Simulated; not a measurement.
C5H10: results and run times by method

C5H10 (SMILES CC=C(C)C) has 15 atoms, and is taken here as neutral and with spin multiplicity 3, which need not be its ground state. A run at the CCSD(T)/cc-pVDZ level (120 basis functions) took 3.7 min, on 1 thread of an AMD EPYC 9R14 (Zen 4). Every run below took under five minutes.

Neighbour distances: C–C 1.33 to 1.50 Å, C–H 1.09 to 1.10 Å. Single points, run with an electronic-structure code. Settings: cc-pVDZ (120 functions); unrestricted. Hardware for each run: 1 thread of an AMD EPYC 9R14 (Zen 4).

Method     Energy (hartree)  Correlation energy (hartree)  Wall time  Notes
PBE        −196.09399        –                             12 s
revPBE     −196.31976        –                             13 s
r²SCAN     −196.26419        –                             20 s
HF         −195.02920        –                             6.0 s
B3LYP      −196.38431        –                             15 s
CAM-B3LYP  −196.25389        –                             16 s
PBE0       −196.14185        –                             16 s
B2PLYP     −196.13622        –                             17 s       5 frozen orbitals
MP2        −195.69077        −0.66157                      6.3 s      5 frozen orbitals
CCSD(T)    −195.78751        −0.75830                      3.7 min    5 frozen orbitals

No ratio to PBE is drawn for the higher levels, because of different settings or searches for a lower state. MP2 gives 87 % of the correlation energy of CCSD(T).

Neighbour distances: C–C 1.33 to 1.50 Å, C–H 1.09 to 1.10 Å. Single point, computed with an electronic-structure code. Settings: pcseg-2 (290 functions); unrestricted; density fitting. RPA@HSE06 (5 frozen orbitals) took 7.5 s on 4 threads of an Arm Neoverse V1. Result: energy −196.35083 hartree, correlation energy −1.29968 hartree.

The CCSD(T)/cc-pVDZ run was launched with:
    dft run input.yaml --threads 1 --pin off --max-ram 3480MiB --events-out events.jsonl --progress --plain --runs-dir runs

Each time is the wall time of a single run on a shared host, where other jobs can slow it. The times of the program are those of a development build of December 2026. Unless noted, its times include a search for a lower state from other starts. The results hold for the settings shown, and need not be converged.
